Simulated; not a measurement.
# How long does CCSD(T) take for Si2NH6SF?

Si2NH6SF (SMILES N[Si](F)([SiH3])S) has 11 atoms, and is taken here as neutral and with spin multiplicity 1. A run at the CCSD(T)/def2-TZVPP level (272 basis functions) finished in 4.0 min, on 4 threads of an Arm Neoverse V1. Every run below took under five minutes.

Neighbour distances include: Si–S 2.13 Å, Si–Si 2.34 Å, Si–F 1.61 Å, Si–N 1.70 Å. Single points, computed with an electronic-structure code. Each run used 4 threads of an Arm Neoverse V1.

| Method | Basis | Energy (hartree) | Correlation energy (hartree) | HOMO–LUMO gap (eV) | Dipole (D) | Wall time | Notes |
| --- | --- | --- | --- | --- | --- | --- | --- |
| PBE-D4 | def2-TZVPP (272 functions) | −1134.98763 | – | 5.30 | 2.60 | 3.4 s | also forces |
| r²SCAN-D4 | def2-TZVPP (272 functions) | −1135.46995 | – | 5.83 | 2.66 | 7.0 s | also forces |
| B3LYP-D4 | def2-TZVPP (272 functions) | −1135.69780 | – | 6.94 | 2.63 | 7.0 s | also forces |
| PBE0-D4 | def2-TZVPP (272 functions) | −1135.08293 | – | 7.35 | – | 4.6 s |  |
| ωB97X-V | def2-TZVPP (272 functions) | −1135.41591 | – | 11.72 | – | 11 s |  |
| B2PLYP | def2-TZVPP (272 functions) | −1135.15155 | – | – | – | 7.5 s | 17 frozen orbitals |
| MP2 | def2-QZVPP (504 functions) | −1134.01931 | −0.96108 | – | – | 28 s | 17 frozen orbitals |
| CCSD(T) | def2-TZVPP (272 functions) | −1133.99609 | −0.97503 | – | – | 4.0 min | 17 frozen orbitals |

At the same numerical settings on the same kind of machine, r²SCAN-D4/def2-TZVPP took about 2.1 times as long as PBE-D4/def2-TZVPP, and B3LYP-D4/def2-TZVPP about 2.1 times. No ratio to PBE-D4/def2-TZVPP is drawn for the other higher levels, since the runs differ in settings.

The CCSD(T)/def2-TZVPP run was launched with `dft run in.yaml --threads 4 --pin off --events-out ev --progress --plain --max-ram 10444MiB`.

Each time is the wall time of a single run on a shared host, where other jobs can slow it. The times of the program are those of a development build of December 2026. Unless noted, its times include a search for a lower state from other starts. Results belong to these settings; their convergence is not shown here.
